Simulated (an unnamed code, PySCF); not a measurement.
# How long does CCSD(T) take for C2H5Cl3Si?

C2H5Cl3Si (SMILES CC[Si](Cl)(Cl)Cl) has 11 atoms, and is taken here as neutral and with spin multiplicity 1. A run at the CCSD(T)/def2-TZVPP level (300 basis functions) needed 7.6 min in the unnamed code, on 4 threads of an Arm Neoverse V1.

Neighbour distances: Si–Cl 2.04 Å, Si–C 1.85 Å, C–C 1.53 Å, C–H 1.09 to 1.10 Å. Single points, run with the unnamed code. Each one ran with 4 threads of an Arm Neoverse V1.

| Method | Basis | Energy (hartree) | Correlation energy (hartree) | HOMO–LUMO gap (eV) | Dipole (D) | Wall time | Notes |
| --- | --- | --- | --- | --- | --- | --- | --- |
| LDA | def2-TZVPP (300 functions) | −1743.21232 | – | 6.75 | – | 2.2 s |  |
| revPBE-D4 | def2-TZVPP (300 functions) | −1749.26693 | – | 6.96 | – | 3.5 s |  |
| B97M-V | def2-TZVPP (300 functions) | −1749.15389 | – | 7.80 | – | 16 s |  |
| r²SCAN-D4 | def2-TZVPP (300 functions) | −1749.41807 | – | 7.62 | 2.12 | 8.5 s | also forces |
| HSE06-D4 | def2-TZVPP (300 functions) | −1748.88252 | – | 8.46 | – | 7.0 s |  |
| LC-ωPBE | def2-TZVPP (300 functions) | −1749.06234 | – | 14.35 | – | 4.4 s |  |
| PBE0-D4 | def2-TZVPP (300 functions) | −1748.91771 | – | 9.24 | – | 7.0 s |  |
| PBE-QIDH | def2-TZVPP (300 functions) | −1748.56607 | – | – | – | 10 s | 22 frozen orbitals |
| MP2 | def2-QZVPP (544 functions) | −1747.51598 | −1.12560 | – | – | 39 s | 22 frozen orbitals |
| RPA@PBE | def2-TZVPP (300 functions) | −1747.98274 | −1.71198 | – | – | 9.0 s | 22 frozen orbitals |
| CCSD(T) | def2-TZVPP (300 functions) | −1747.49184 | −1.15215 | – | – | 7.6 min | 22 frozen orbitals |

At the same numerical settings on the same kind of machine, PBE-QIDH/def2-TZVPP took about 4.5 times as long as LDA/def2-TZVPP, RPA@PBE/def2-TZVPP about 4.1 times and CCSD(T)/def2-TZVPP about 210 times. No ratio to LDA/def2-TZVPP is drawn for r²SCAN-D4/def2-TZVPP or MP2/def2-QZVPP, since the runs differ in settings.

Another geometry was used too. Neighbour distances: Si–Cl 2.05 to 2.06 Å, Si–C 1.86 Å, C–C 1.53 Å, C–H 1.10 Å. NMR calculations, run with PySCF 2.14.0 (with in-house routines). Settings: pcSseg-1 (155 functions); density fitting. Each one ran with 1 thread of an Intel Xeon 6975P-C (Granite Rapids).

| Method | Mean C shielding (ppm) | Mean H shielding (ppm) | HOMO–LUMO gap (eV) | Notes |
| --- | --- | --- | --- | --- |
| KT2 | 166.9 | 30.06 | 6.84 |  |
| PBE0 | 170.3 | 30.19 | 9.27 | also field gradients and fields on a grid |

The CCSD(T)/def2-TZVPP run was launched with `dft run in.yaml --threads 4 --pin off --events-out ev --progress --plain --max-ram 11315MiB`.

Each time is the wall time of a single run on a host shared with other jobs, which makes it rough. The times of the unnamed code are those of a development build of December 2026. Unless noted, its times include a search for a lower state from other starts. Results belong to these settings; their convergence is not shown here.
